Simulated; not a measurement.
# Timings for NbMnO3: PBE and r²SCAN

The system is a crystal of composition NbMnO3. A run at the r²SCAN level (10 atoms, 10×10×4 k mesh) finished in 2.5 min, on 1 thread of an Intel Xeon 6975P-C (Granite Rapids). Every run below took under five minutes.

Cell: 10 atoms, space group Cmcm, edges of 5.130, 5.130 and 7.384 Å, angles of 90°, 90° and 145.5°, 11.00 Å³ per atom. Single points with forces, stress and populations, computed with an electronic-structure code. Settings: a 10×10×4 k mesh; spin-polarised. Each one ran with 1 thread of an Intel Xeon 6975P-C (Granite Rapids).

| Method | Basis | Gap (eV) | Pressure (GPa) | Largest force (eV/Å) | Net moment (μB) | Wall time | Notes |
| --- | --- | --- | --- | --- | --- | --- | --- |
| PBE | PAW, 420 eV | none | 0.0 | 0.005 | 8.20 | 3.6 min | also bands on a path, DOS, Bader charges and fields on a grid |
| r²SCAN | PAW, 500 eV | none | −2.6 | 0.222 | 8.02 | 2.5 min |  |

No cost ratio is given, since the runs differ in settings.

The r²SCAN run was launched with `dft run input.yaml --threads 1 --pin off --max-ram 2560MiB --backend cpu --events-out ev --progress --plain --runs-dir out`.

Each time is the wall time of a single run on a host shared with other jobs, which makes it rough. The program was a development build of December 2026, and later builds may differ in speed. With spin, its times can include a search for a lower state. Some runs may not have reached the lowest state. Results belong to these settings; their convergence is not shown here.
